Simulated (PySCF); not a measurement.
How long does PBE0 take for C7H8O2?

C7H8O2 (SMILES CC(=O)C1=CCCC1=O) has 17 atoms, and is taken here as neutral and with spin multiplicity 1. A run at the PBE0/def2-SVPD level (250 basis functions) finished in 30 s in PySCF, on 1 thread of an Intel Xeon at 2.7 GHz. Every run below took under a minute.

Neighbour distances: C–O 1.21 Å, C–C 1.35 to 1.53 Å, C–H 1.09 to 1.10 Å. NMR calculation with field gradients, computed with PySCF 2.14.0 (with in-house routines). Settings: pcSseg-1 (193 functions); density fitting; continuum solvent, chloroform. WP04 took 39 s on 1 thread of an Intel Xeon at 2.7 GHz. Result: mean C shielding 50.5 ppm, mean H shielding 28.19 ppm, HOMO–LUMO gap 4.25 eV.

The geometry is the same as above. Single point, run with PySCF 2.14.0 (with in-house routines). Settings: def2-SVPD (250 functions); density fitting; continuum solvent, chloroform. PBE0 took 30 s on 1 thread of an Intel Xeon at 2.7 GHz. Result: energy −421.24435 hartree, HOMO–LUMO gap 5.27 eV, dipole 4.38 D.

Each time is the wall time of a single run on a host shared with other jobs, which makes it rough. The results hold for the settings shown, and need not be converged.
